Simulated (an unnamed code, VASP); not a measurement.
# How long does r²SCAN take for La2GaP3?

The system is a crystal of composition La2GaP3. A relaxation of cell and atoms at the r²SCAN+rVV10 level (6 atoms, 6×6×4 k mesh) finished in 93 s in the unnamed code, on 2 threads of an AMD EPYC 7R13 (Zen 3).

Starting cell: 6 atoms, space group P-4m2, edges of 4.135, 4.135 and 7.691 Å, angles of 90°, 21.92 Å³ per atom. Relaxation of cell and atoms, run with the unnamed code. Settings: plane waves to 500 eV with PAW; a 6×6×4 k mesh; no spin polarisation. r²SCAN+rVV10 took 93 s on 2 threads of an AMD EPYC 7R13 (Zen 3). Result: relaxed volume 23.35 Å³/atom, no gap.

The cell is the same as at the start above. Single point with forces, stress and fields on a grid, computed with VASP 6.6.1. Settings: plane waves to 520 eV with PAW (Ga_d, La, P); a 6×6×2 k mesh; no spin polarisation; PBEsol. Result: no gap, pressure 0.0 GPa, largest force 0.008 eV/Å.

The r²SCAN+rVV10 run was launched with `dft run input.yaml --threads 2 --pin off --max-ram 18432MiB --backend cpu --events-out ev --progress --plain --runs-dir out`.

Each time is the wall time of a single run on a host shared with other jobs, which makes it rough. The times of the unnamed code are those of a development build of December 2026. The results hold for the settings shown, and need not be converged.
